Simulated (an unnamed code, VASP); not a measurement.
# The cost of calculations on CaZrN2

The system is a crystal of composition CaZrN2. A run at the G₀W₀@PBE level (4 atoms, 4×4×4 k mesh) took 67 s in the unnamed code, on 2 threads of an Arm Neoverse V2.

Cell: 4 atoms, space group R-3m, edges of 5.914 Å, angles of 32.5°, 13.28 Å³ per atom. Single points, run with the unnamed code. Settings: no spin polarisation.

| Method | Basis | k mesh | Gap (eV) | Pressure (GPa) | Largest force (eV/Å) | Correlation energy (eV/atom) | Wall time | Hardware | Notes |
| --- | --- | --- | --- | --- | --- | --- | --- | --- | --- |
| PBE | PAW, 420 eV | 10×10×10 | 0.47 | 1.5 | 0.056 | – | 4.7 s | 2 threads, Arm Neoverse V2 | also forces, stress, bands on a path and fields on a grid |
| r²SCAN | PAW, 500 eV | 10×10×10 | 0.83 | 0.0 | 0.001 | – | 9.9 s | 2 threads, Arm Neoverse V2 | also forces, stress and bands on a path |
| HSE06 | PAW, 420 eV | 4×4×4 | 1.40 | −1.5 | 0.193 | – | 18 s | 4 threads, Arm Neoverse N1 | also forces and stress |
| HSE06 | PAW, 420 eV | 6×6×6 | 1.40 | −1.6 | 0.176 | – | 2.0 min | 2 threads, Arm Neoverse V2 | also forces, stress, bands on a path and fields on a grid |
| PBE0 | PAW, 420 eV | 6×6×6 | 2.07 | −1.6 | 0.169 | – | 1.9 min | 2 threads, Arm Neoverse V2 | also forces, stress and bands on a path |
| RPA@PBE | norm-conserving potentials, 1240 eV | 4×4×4 | – | – | – | −14.629 | 18 min | 1 × NVIDIA H100 + 2 threads, AMD EPYC 7R13 (Zen 3) | response to 298 eV, extrapolated |
| G₀W₀@HSE06 | PAW, 420 eV | 4×4×4 | 1.46 | – | – | – | 2.4 min | 2 threads, Arm Neoverse V2 | 199 empty bands; screening to 140 eV; contour deformation |
| G₀W₀@LDA | PAW, 420 eV | 4×4×4 | 1.07 | – | – | – | 67 s | 2 threads, Arm Neoverse V2 | 199 empty bands; screening to 140 eV; contour deformation |
| G₀W₀@PBE | PAW, 420 eV | 4×4×4 | 1.04 | – | – | – | 67 s | 2 threads, Arm Neoverse V2 | 199 empty bands; screening to 140 eV; contour deformation |

No ratio to PBE is drawn for the higher levels, since the runs differ in hardware or settings. The 1.46 eV of G₀W₀@HSE06 is a quasiparticle gap; its starting point has 1.40 eV.

Cell: 4 atoms, space group R-3m, edges of 5.914 Å, angles of 32.5°, 13.28 Å³ per atom. Single points, computed with the unnamed code. Settings: plane waves to 420 eV with PAW; no spin polarisation.

| Method | k mesh | Gap (eV) | Pressure (GPa) | Largest force (eV/Å) | Wall time | Hardware | Notes |
| --- | --- | --- | --- | --- | --- | --- | --- |
| PBE | 10×10×10 | 0.47 | 1.5 | 0.060 | 9.4 s | 2 threads, Arm Neoverse N1 | also forces, stress, bands on a path and fields on a grid |
| HSE06 | 6×6×6 | 1.40 | −1.6 | 0.172 | 33 s | 1 × NVIDIA H100 + 2 threads, AMD EPYC 7R13 (Zen 3) | also forces, stress and bands on a path |
| G₀W₀@PBE | 6×6×6 | 1.16 | – | – | 41 s | 1 × NVIDIA H100 + 2 threads, AMD EPYC 7R13 (Zen 3) | 291 empty bands; screening to 180 eV; contour deformation |

No ratio to PBE is drawn for HSE06 or G₀W₀@PBE, since the runs differ in hardware and settings. The 1.16 eV of G₀W₀@PBE is a quasiparticle gap; its starting point has 0.47 eV.

Starting cell: 4 atoms, space group R-3m, edges of 5.871 Å, angles of 32.5°, 12.99 Å³ per atom. Relaxation of cell and atoms, run with VASP 6.6.1. Settings: plane waves to 660 eV with PAW (Ca_sv, N, Zr_sv); an 8×8×8 k mesh; no spin polarisation. r²SCAN+rVV10 result: relaxed volume 13.25 Å³/atom, gap 0.80 eV.

The G₀W₀@PBE (CPU) run was launched with `dft run input.yaml --threads 2 --pin off --max-ram 3686MiB --backend cpu --events-out ev --progress --plain --runs-dir out`.

Each time is the wall time of a single run on a host shared with other jobs, which makes it rough. Other jobs may have used the GPU too. The times of the unnamed code are those of a development build of December 2026. Gaps are read on the k mesh, which can miss the band edges. The results hold for the settings shown, and need not be converged.
